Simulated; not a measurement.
# Timings for W16F: PBE, r²SCAN and more

The system is a slab of composition W16F. A run at the r²SCAN level (17 atoms, 5×6×1 k mesh) took 2.2 min, on 4 threads of an Intel Xeon at 2.5 GHz (Skylake/Cascade Lake). Every run below took under five minutes.

Cell: 17 atoms, edges of 6.320, 5.473 and 23.203 Å, angles of 90°, 90° and 54.7°. Single points with forces, computed with an electronic-structure code. Settings: a 5×6×1 k mesh; no spin polarisation.
- PBE (plane waves to 420 eV with PAW): 6.8 s on one NVIDIA H100 GPU and 2 threads of an AMD EPYC 7R13 (Zen 3); no gap, largest force 0.692 eV/Å
- RPBE (plane waves to 420 eV with PAW): 8.2 s on one NVIDIA H100 GPU and 2 threads of an AMD EPYC 7R13 (Zen 3); no gap, largest force 0.697 eV/Å
- r²SCAN (plane waves to 500 eV with PAW): 2.2 min on 4 threads of an Intel Xeon at 2.5 GHz (Skylake/Cascade Lake); no gap, largest force 0.732 eV/Å
- r²SCAN (plane waves to 500 eV with PAW): 14 s on one NVIDIA H100 GPU and 2 threads of an AMD EPYC 7R13 (Zen 3); no gap, largest force 0.732 eV/Å

No ratio to PBE is drawn for r²SCAN (CPU) or r²SCAN (GPU), since the runs differ in hardware or settings. The forces show that the atoms are well away from equilibrium.

The r²SCAN (CPU) run was launched with `dft run input.yaml --threads 4 --pin off --max-ram 8192MiB --backend cpu --events-out ev --progress --plain --runs-dir out`.

Each time is the wall time of a single run on a host shared with other jobs, which makes it rough. Other jobs may have used the GPU too. The times of the program are those of a development build of December 2026. Results belong to these settings; their convergence is not shown here.
